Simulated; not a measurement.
The cost of calculations on Hg2F5

Hg2F5 has 7 atoms, and is taken here with a charge of −1 and with spin multiplicity 1. A run at the RPA@PBE/def2-TZVPD level (292 basis functions) needed 17 s, on 4 threads of an Arm Neoverse V2, building on an earlier run. Every run below took under a minute.

Neighbour distances: Hg–F 2.03 to 2.26 Å. No bond of normal length joins HgF2 and HgF3, which come within 2.44 Å. Single points, run with an electronic-structure code. Settings: def2-TZVPD (292 functions); no search from other starts; core potential; started from an earlier run. Each run used 4 threads of an Arm Neoverse V2.

Method      Energy (hartree)  Correlation energy (hartree)  HOMO–LUMO gap (eV)  Wall time  Notes
PBE-D4      −806.15448        –                             3.19                6.0 s      also forces
r²SCAN-D4   −806.47182        –                             3.67                9.0 s
HF          −802.51888        –                             12.89               5.5 s
PBE0-D4     −806.04419        –                             5.71                9.5 s
r²SCAN0-D4  −806.26530        –                             6.06                13 s
PBE-QIDH    −805.61373        –                             –                   16 s       5 frozen orbitals
MP2         −804.71998        −2.20110                      –                   11 s       5 frozen orbitals
RPA@PBE     −805.47598        −3.11685                      –                   17 s       5 frozen orbitals

No ratio to PBE-D4 is drawn for the higher levels, since the runs differ in settings.

The RPA@PBE run was launched with:
    dft run in.yaml --threads 4 --pin off --events-out ev --progress --plain --max-ram 4787MiB

Times are wall-clock times, each measured once on a host shared with other jobs, which makes it rough. The times of the program are those of a development build of December 2026. Results belong to these settings; their convergence is not shown here.
